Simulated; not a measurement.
# Li2Al2: results and run times by method

Li2Al2 has 4 atoms, and is taken here with a charge of +1 and with spin multiplicity 2. A run at the RPA@PBE/def2-TZVP level (102 basis functions) finished in 1.7 s, on 4 threads of an Arm Neoverse V1, building on an earlier run. Every run below took under ten seconds.

Neighbour distances: Al–Al 2.48 Å, Li–Al 3.00 Å, Li–Li 3.15 Å. Single points, run with an electronic-structure code. Settings: unrestricted; no search from other starts. Each one ran with 4 threads of an Arm Neoverse V1.

| Method | Basis | Energy (hartree) | Correlation energy (hartree) | Wall time | Notes |
| --- | --- | --- | --- | --- | --- |
| PBE-D4 | def2-TZVP (102 functions) | −499.36254 | – | 1.4 s | started from an earlier run |
| r²SCAN-D4 | def2-TZVP (102 functions) | −499.60342 | – | 8.0 s | started from an earlier run |
| HF | 6-31G (44 functions) | −498.46345 | – | 0.30 s |  |
| B3LYP-D4 | def2-TZVP (102 functions) | −499.72380 | – | 2.2 s | started from an earlier run |
| HSE06-D4 | def2-TZVP (102 functions) | −499.39443 | – | 3.2 s | started from an earlier run |
| r²SCAN0-D4 | def2-TZVP (102 functions) | −499.59076 | – | 8.5 s | started from an earlier run |
| B2PLYP | def2-TZVP (102 functions) | −499.41628 | – | 3.5 s | 10 frozen orbitals; started from an earlier run |
| MP2 | def2-TZVP (102 functions) | −498.69357 | −0.16749 | 0.65 s | 10 frozen orbitals; started from an earlier run |
| RPA@PBE | def2-TZVP (102 functions) | −498.89729 | −0.40486 | 1.7 s | 10 frozen orbitals; started from an earlier run |

No ratio to PBE-D4/def2-TZVP is drawn for the higher levels, because of a start from an earlier run. ⟨S²⟩ of the unrestricted determinant reaches 1.65, against 0.75 for a pure spin state.

The RPA@PBE/def2-TZVP run was launched with `dft run in.yaml --threads 4 --pin off --events-out ev --progress --plain --max-ram 3916MiB`.

Each time is the wall time of a single run on a shared host, where other jobs can slow it. The times of the program are those of a development build of December 2026. The results hold for the settings shown, and need not be converged.
